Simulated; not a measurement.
# Timings for AgAl15N16: r²SCAN and HSE06

The system is a supercell of composition AgAl15N16. A run at the HSE06 level (32 atoms, 1×1×1 shifted k mesh) took 9.0 s, on one NVIDIA H100 GPU and 4 threads of an AMD EPYC 7R13 (Zen 3).

Cell: 32 atoms, edges of 6.228, 6.228 and 9.967 Å, angles of 90°, 90° and 120°, 10.46 Å³ per atom. Single points with forces, populations and analysis of states, run with an electronic-structure code. Settings: a 1×1×1 shifted k mesh; spin-polarised; symmetry off.
- r²SCAN (plane waves to 500 eV with PAW): 18 s on 4 threads of an AMD EPYC 7R13 (Zen 3); gap 0.95 eV, largest force 0.257 eV/Å, net moment 2.00 μB
- HSE06 (plane waves to 420 eV with PAW): 9.0 s on one NVIDIA H100 GPU and 4 threads of an AMD EPYC 7R13 (Zen 3); gap 1.92 eV, largest force 0.211 eV/Å, net moment 2.00 μB

No ratio is drawn from the two times, since the runs differ in hardware and settings. At one k point in this cell, the results of HSE06 may be off.

The HSE06 run was launched with `dft run in.yaml --threads 4 --pin off --max-ram 42750MiB --runs-dir r --events-out ev --progress --plain --backend cuda --devices 0, --max-vram 37GiB`.

Times are wall-clock times, each measured once on a host shared with other jobs, which makes it rough. Other jobs may have used the GPU too. The times of the program are those of a development build of December 2026. With spin, its times can include a search for a lower state. Gaps lie between the cell's highest filled and lowest empty level on the k mesh. The 1×1×1 mesh is coarse, and a denser one would cost more. Results belong to these settings; their convergence is not shown here.
